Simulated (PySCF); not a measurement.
# C6H10Si2 at 3 levels of theory: results, times and hardware

C6H10Si2 (SMILES C=CC1=C[SiH2]C=C[SiH2]1) has 18 atoms, and is taken here as neutral and with spin multiplicity 1. An NMR calculation at the PBE0/pcSseg-1 level (200 basis functions) finished in 42 s in PySCF, on 1 thread of an Intel Xeon at 2.6 GHz. Every run below took under a minute.

Neighbour distances: Si–C 1.87 to 1.89 Å, C–C 1.33 to 1.45 Å, Si–H 1.47 Å, C–H 1.08 to 1.09 Å. NMR calculations, run with PySCF 2.14.0 (with in-house routines). Settings: density fitting. Each run used 1 thread of an Intel Xeon at 2.6 GHz.

| Method | Basis | Mean C shielding (ppm) | Mean H shielding (ppm) | HOMO–LUMO gap (eV) | Wall time | Notes |
| --- | --- | --- | --- | --- | --- | --- |
| LDA | cc-pVDZ (170 functions) | 52.7 | 25.25 | 3.81 | 34 s | also field gradients and a triplet excitation |
| CAM-B3LYP | pcSseg-1 (200 functions) | 33.4 | 26.03 | 8.01 | 40 s |  |
| PBE0 | pcSseg-1 (200 functions) | 38.0 | 25.84 | 5.68 | 42 s | also field gradients and fields on a grid |

No ratio to LDA/cc-pVDZ is drawn for CAM-B3LYP/pcSseg-1 or PBE0/pcSseg-1, since the runs differ in settings.

Each time is the wall time of a single run on a shared host, where other jobs can slow it. Results belong to these settings; their convergence is not shown here.
